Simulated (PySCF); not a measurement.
# C2H6NaO: results and run times by method

C2H6NaO has 10 atoms, and is taken here with a charge of +1 and with spin multiplicity 1. An NMR calculation at the PBE0/pcSseg-2 level (220 basis functions) took 49 s in PySCF, on 1 thread of an Arm Neoverse N1.

Neighbour distances include: Na–O 2.19 Å, Na–C 2.95 Å, C–O 1.44 Å, C–C 1.51 Å. TDDFT calculation with polarisability, run with PySCF 2.14.0 (with in-house routines). Settings: def2-SVPD (129 functions); density fitting. CAM-B3LYP (6 singlets and 2 triplets) took 24 s on 1 thread of an Arm Neoverse N1. Result: lowest singlet excitation 6.88 eV, HOMO–LUMO gap 9.68 eV.

The geometry is the same as above. NMR calculation with field gradients, run with PySCF 2.14.0 (with in-house routines). Settings: pcSseg-2 (220 functions); density fitting. PBE0 took 49 s on 1 thread of an Arm Neoverse N1. Result: mean C shielding 143.3 ppm, mean H shielding 28.87 ppm, HOMO–LUMO gap 7.63 eV.

Times are wall-clock times, each measured once on a host shared with other jobs, which makes it rough. Results belong to these settings; their convergence is not shown here.
